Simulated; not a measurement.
# What HF and r²SCAN cost for SnH3O

SnH3O has 5 atoms, and is taken here with a charge of +1 and with spin multiplicity 1. A run at the r²SCAN-D4/def2-SVP level (55 basis functions) took 1.9 s, on 1 thread of an Intel Xeon at 2.5 GHz (Skylake/Cascade Lake). Every run below took under ten seconds.

Neighbour distances: Sn–O 1.95 Å, O–H 0.96 Å. No bond of normal length joins SnHO, H and H, which come within 0.86 Å. Single points, computed with an electronic-structure code. Hardware for each run: 1 thread of an Intel Xeon at 2.5 GHz (Skylake/Cascade Lake).

| Method | Basis | Energy (hartree) | Wall time | Notes |
| --- | --- | --- | --- | --- |
| r²SCAN-D4 | def2-SVP (55 functions) | −291.00897 | 1.9 s | no search from other starts; core potential |
| HF | STO-3G (35 functions) | −6038.62273 | 1.1 s |  |

No cost ratio is given, since the runs differ in settings.

The r²SCAN-D4/def2-SVP run was launched with `dft run input.yaml --threads 1 --pin off --max-ram 2610MiB --events-out events.jsonl --progress --plain --runs-dir runs`.

Each time is the wall time of a single run on a shared host, where other jobs can slow it. The program was a development build of December 2026, and later builds may differ in speed. Unless noted, its times include a search for a lower state from other starts. Results belong to these settings; their convergence is not shown here.
